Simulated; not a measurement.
What PBE0 and CCSD(T) cost for CHAlBCu

CHAlBCu has 5 atoms, and is taken here as neutral and with spin multiplicity 1. A run at the CCSD(T)/def2-TZVP level (150 basis functions) needed 3.1 min, on 1 thread of an AMD EPYC (Zen 3). Every run below took under five minutes.

Neighbour distances include: Cu–C 1.89 Å, Cu–B 2.22 Å, Al–C 1.93 Å, B–C 1.38 Å. Single points, computed with an electronic-structure code. Each run used 1 thread of an AMD EPYC (Zen 3).

Method   Basis                       Energy (hartree)  Correlation energy (hartree)  HOMO–LUMO gap (eV)  Dipole (D)  Wall time  Notes
PBE0     def2-TZVPD (174 functions)  −1946.02686       –                             3.20                3.98        25 s       also forces
CCSD(T)  def2-TZVP (150 functions)   −1944.89369       −0.95463                      –                   –           3.1 min    12 frozen orbitals

No cost ratio is given, since the runs differ in settings.

The CCSD(T)/def2-TZVP run was launched with:
    dft run input.yaml --threads 1 --pin off --max-ram 2610MiB --events-out events.jsonl --progress --plain --runs-dir runs

Times are wall-clock times, each measured once on a host shared with other jobs, which makes it rough. The program was a development build of December 2026, and later builds may differ in speed. Unless noted, its times include a search for a lower state from other starts. The results hold for the settings shown, and need not be converged.
